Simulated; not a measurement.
# C9H7N: results and run times by method

C9H7N (SMILES c1ccc2ncccc2c1) has 17 atoms, and is taken here as neutral and with spin multiplicity 3, which need not be its ground state. A run at the B3LYP-D4/def2-TZVP level (352 basis functions) took 51 s, on 4 threads of an Arm Neoverse V1. Every run below took under a minute.

Neighbour distances: C–N 1.31 to 1.36 Å, C–C 1.37 to 1.43 Å, C–H 1.08 to 1.09 Å. Single point with forces, run with an electronic-structure code. Settings: def2-TZVP (352 functions); unrestricted. B3LYP-D4 took 51 s on 4 threads of an Arm Neoverse V1. Result: energy −401.99059 hartree, dipole 2.34 D.

Another geometry was used too. Neighbour distances: C–N 1.30 to 1.35 Å, C–C 1.37 to 1.42 Å, C–H 1.08 Å. Single point, run with an electronic-structure code. Settings: def2-SVP (175 functions); unrestricted; no search from other starts. r²SCAN-D4 took 4.2 s on 4 threads of an Intel Xeon Platinum 8488C (Sapphire Rapids). Result: energy −401.29422 hartree.

The B3LYP-D4/def2-TZVP run was launched with `dft run input.yaml --threads 4 --pin off --max-ram 11264MiB --backend cpu --events-out ev --progress --plain --runs-dir out`.

Times are wall-clock times, each measured once on a shared host, where other jobs can slow it. The program was a development build of December 2026, and later builds may differ in speed. Unless noted, its times include a search for a lower state from other starts. The results hold for the settings shown, and need not be converged.
